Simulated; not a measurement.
# AlSiNH5OCl: results and run times by method

AlSiNH5OCl (SMILES N[SiH](Cl)[AlH][OH]) has 10 atoms, and is taken here as neutral and with spin multiplicity 1. A run at the CCSD(T)/def2-TZVPP level (258 basis functions) needed 88 s, on 4 threads of an Intel Xeon at 2.8 GHz. Every run below took under five minutes.

Neighbour distances include: Si–Cl 2.10 Å, Al–Si 2.44 Å, Si–N 1.71 Å, Al–O 1.70 Å. Single points, run with an electronic-structure code. Each one ran with 4 threads of an Intel Xeon at 2.8 GHz.

| Method | Basis | Energy (hartree) | Correlation energy (hartree) | HOMO–LUMO gap (eV) | Dipole (D) | Wall time | Notes |
| --- | --- | --- | --- | --- | --- | --- | --- |
| BLYP-D4 | def2-TZVPP (258 functions) | −1125.31706 | – | 4.08 | – | 2.5 s |  |
| revPBE-D4 | def2-TZVPP (258 functions) | −1125.11259 | – | 4.12 | – | 2.5 s |  |
| B97M-V | def2-TZVPP (258 functions) | −1125.05224 | – | 4.44 | – | 7.0 s |  |
| r²SCAN-D4 | def2-TZVPP (258 functions) | −1125.18633 | – | 4.55 | 2.25 | 4.6 s | also forces |
| HSE06-D4 | def2-TZVPP (258 functions) | −1124.78222 | – | 5.20 | – | 4.3 s |  |
| PBE0-D4 | def2-TZVPP (258 functions) | −1124.80934 | – | 5.97 | – | 3.4 s |  |
| ωB97X-V | def2-TZVPP (258 functions) | −1125.13805 | – | 10.16 | – | 8.5 s |  |
| B2PLYP | def2-TZVPP (258 functions) | −1124.87799 | – | – | – | 6.0 s | 17 frozen orbitals |
| MP2 | def2-QZVPP (474 functions) | −1123.75655 | −0.91176 | – | – | 20 s | 17 frozen orbitals |
| RPA@PBE | def2-TZVPP (258 functions) | −1124.13239 | −1.38824 | – | – | 6.0 s | 17 frozen orbitals |
| CCSD(T) | def2-TZVPP (258 functions) | −1123.73034 | −0.92117 | – | – | 88 s | 17 frozen orbitals |

On like hardware and at like settings, B2PLYP/def2-TZVPP took about 2.4 times as long as BLYP-D4/def2-TZVPP, RPA@PBE/def2-TZVPP about 2.4 times and CCSD(T)/def2-TZVPP about 36 times. No ratio to BLYP-D4/def2-TZVPP is drawn for r²SCAN-D4/def2-TZVPP or MP2/def2-QZVPP, since the runs differ in settings.

The CCSD(T)/def2-TZVPP run was launched with `dft run in.yaml --threads 4 --pin off --events-out ev --progress --plain --max-ram 10444MiB`.

Each time is the wall time of a single run on a host shared with other jobs, which makes it rough. The times of the program are those of a development build of December 2026. Unless noted, its times include a search for a lower state from other starts. The results hold for the settings shown, and need not be converged.
